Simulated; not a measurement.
# What LC-ωPBE and PBE0 cost for C3H5AlO4

C3H5AlO4 has 13 atoms, and is taken here with a charge of +1 and with spin multiplicity 2. A run at the PBE0/def2-SVPD level (216 basis functions) finished in 66 s, on 2 threads of an Arm Neoverse V1.

Neighbour distances include: Al–O 1.70 to 1.83 Å, C–O 1.27 Å, C–C 1.39 Å, O–H 0.95 Å. Single point, computed with an electronic-structure code. Settings: cc-pVTZ (314 functions); restricted open-shell. LC-ωPBE took 24 s on 4 threads of an Arm Neoverse V2. Result: energy −660.30149 hartree.

Another geometry was used too. Neighbour distances include: Al–O 1.70 to 1.85 Å, C–O 1.27 Å, C–C 1.40 Å, O–H 0.96 Å. Single point, run with an electronic-structure code. Settings: def2-SVPD (216 functions); unrestricted. PBE0 took 66 s on 2 threads of an Arm Neoverse V1. Result: energy −659.56250 hartree.

The PBE0/def2-SVPD run was launched with `dft run input.yaml --threads 2 --pin off --max-ram 6090MiB --events-out events.jsonl --progress --plain --runs-dir runs`.

Each time is the wall time of a single run on a host shared with other jobs, which makes it rough. The program was a development build of December 2026, and later builds may differ in speed. Unless noted, its times include a search for a lower state from other starts. The results hold for the settings shown, and need not be converged.
